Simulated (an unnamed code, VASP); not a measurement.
# In3GaN4: results and run times by method

The system is a crystal of composition In3GaN4. A run at the HSE06 level (8 atoms, 4×4×4 k mesh) took 2.3 min in the unnamed code, on 4 threads of an Intel Xeon Platinum 8259CL (Cascade Lake).

Cell: 8 atoms, space group Amm2, edges of 3.442, 5.980 and 5.980 Å, angles of 70.4°, 90° and 90°, 14.50 Å³ per atom. Single points with forces, stress and bands on a path, run with the unnamed code. Settings: no spin polarisation. Each one ran with 4 threads of an Intel Xeon Platinum 8259CL (Cascade Lake).

| Method | Basis | k mesh | Gap (eV) | Pressure (GPa) | Largest force (eV/Å) | Wall time |
| --- | --- | --- | --- | --- | --- | --- |
| PBE | PAW, 420 eV | 8×4×4 | none | 4.4 | 0.073 | 8.6 s |
| r²SCAN | PAW, 500 eV | 8×4×4 | 0.14 | 0.0 | 0.003 | 12 s |
| HSE06 | PAW, 420 eV | 4×4×4 | 0.82 | −1.1 | 0.147 | 2.3 min |

No ratio to PBE is drawn for r²SCAN or HSE06, since the runs differ in settings.

Starting cell: 8 atoms, space group Amm2, edges of 3.477, 6.044 and 6.044 Å, angles of 70.4°, 90° and 90°, 14.96 Å³ per atom. Relaxation of cell and atoms, computed with VASP 6.6.1. Settings: plane waves to 660 eV with PAW (Ga_d, In_d, N); a 6×4×4 k mesh; no spin polarisation. r²SCAN result: relaxed volume 14.55 Å³/atom, gap 0.14 eV.

The HSE06 run was launched with `dft run input.yaml --threads 4 --pin off --max-ram 6451MiB --backend cpu --events-out ev --progress --plain --runs-dir out`.

Each time is the wall time of a single run on a host shared with other jobs, which makes it rough. The unnamed code was a development build of December 2026, and later builds may differ in speed. Gaps are read on the k mesh, which can miss the band edges. Results belong to these settings; their convergence is not shown here.
